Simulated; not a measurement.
# Timings for C2H9BrOSi2: r²SCAN, CCSD(T) and more

C2H9BrOSi2 (SMILES CC(Br)[SiH2]O[SiH3]) has 15 atoms, and is taken here as neutral and with spin multiplicity 1. A run at the CCSD(T)/def2-SVP level (155 basis functions) took 40 s, on 4 threads of an Arm Neoverse V1. Every run below took under a minute.

Neighbour distances include: C–Br 1.97 Å, Si–O 1.66 Å, Si–C 1.89 Å, C–C 1.51 Å. Single points, run with an electronic-structure code. Each one ran with 4 threads of an Arm Neoverse V1.
- MP2 (def2-TZVPP, 351 functions; 22 frozen orbitals): 11 s; energy −3307.41909 hartree, correlation energy −1.11016 hartree
- CCSD(T) (def2-SVP, 155 functions; 22 frozen orbitals): 40 s; energy −3306.58436 hartree, correlation energy −0.98821 hartree

No cost ratio is given, since the runs differ in settings.

Another geometry was used too. Neighbour distances include: C–Br 1.97 Å, Si–O 1.61 to 1.62 Å, Si–C 1.91 Å, C–C 1.51 Å. Single point, run with an electronic-structure code. Settings: def2-SVP (155 functions); no search from other starts. r²SCAN-D4 took 2.5 s on 4 threads of an Arm Neoverse V1. Result: energy −3309.30657 hartree.

The CCSD(T)/def2-SVP run was launched with `dft run input.yaml --threads 4 --pin off --max-ram 7830MiB --events-out events.jsonl --progress --plain --runs-dir runs`.

Each time is the wall time of a single run on a host shared with other jobs, which makes it rough. The times of the program are those of a development build of December 2026. Unless noted, its times include a search for a lower state from other starts. The results hold for the settings shown, and need not be converged.
